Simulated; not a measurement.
# How long does G₀W₀@PBE take for CaGeN2?

The system is a crystal of composition CaGeN2. A run at the G₀W₀@PBE level (4 atoms, 6×6×6 k mesh) took 14 min, on 2 threads of an Intel Xeon 6975P-C (Granite Rapids).

Cell: 4 atoms, space group R-3m, edges of 5.643 Å, angles of 32°, 11.22 Å³ per atom. Single points, computed with an electronic-structure code. Settings: plane waves to 420 eV with PAW; a 6×6×6 k mesh; no spin polarisation. Each run used 2 threads of an Intel Xeon 6975P-C (Granite Rapids).
- G₀W₀@HSE06 (168 empty bands; screening to 140 eV; contour deformation): 6.5 min; gap 3.33 eV
- G₀W₀@LDA (168 empty bands; screening to 140 eV; contour deformation): 4.3 min; gap 2.79 eV
- G₀W₀@PBE (310 empty bands; screening to 210 eV; contour deformation): 14 min; gap 2.78 eV

The 3.33 eV of G₀W₀@HSE06 is a quasiparticle gap; its starting point has 3.08 eV.

The G₀W₀@PBE run was launched with `dft run input.yaml --threads 2 --pin off --max-ram 3686MiB --backend cpu --events-out ev --progress --plain --runs-dir out`.

Times are wall-clock times, each measured once on a shared host, where other jobs can slow it. The program was a development build of December 2026, and later builds may differ in speed. Gaps are read on the k mesh, which can miss the band edges. The results hold for the settings shown, and need not be converged.
